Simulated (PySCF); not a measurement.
What revPBE and PBE0 cost for C6H8O3

C6H8O3 (SMILES C=C(OCC)C(=O)C=O) has 17 atoms, and is taken here as neutral and with spin multiplicity 1. An NMR calculation at the PBE0/pcSseg-1 level (193 basis functions) took 38 s in PySCF, on 1 thread of an Arm Neoverse V2. Every run below took under a minute.

Neighbour distances: C–O 1.19 to 1.42 Å, C–C 1.34 to 1.52 Å, C–H 1.07 to 1.11 Å. NMR calculations, run with PySCF 2.14.0 (with in-house routines). Settings: density fitting. Hardware for each run: 1 thread of an Arm Neoverse V2.

Method  Basis                      Mean C shielding (ppm)  Mean H shielding (ppm)  HOMO–LUMO gap (eV)  Wall time  Notes
revPBE  def2-SVPD (253 functions)  73.5                    27.76                   2.55                54 s       also field gradients and a triplet excitation
PBE0    pcSseg-1 (193 functions)   61.3                    27.59                   5.10                38 s       also field gradients and fields on a grid
WP04    pcSseg-1 (193 functions)   48.6                    27.99                   4.11                29 s

No ratio to revPBE/def2-SVPD is drawn for PBE0/pcSseg-1 or WP04/pcSseg-1, since the runs differ in settings.

Each time is the wall time of a single run on a shared host, where other jobs can slow it. The results hold for the settings shown, and need not be converged.
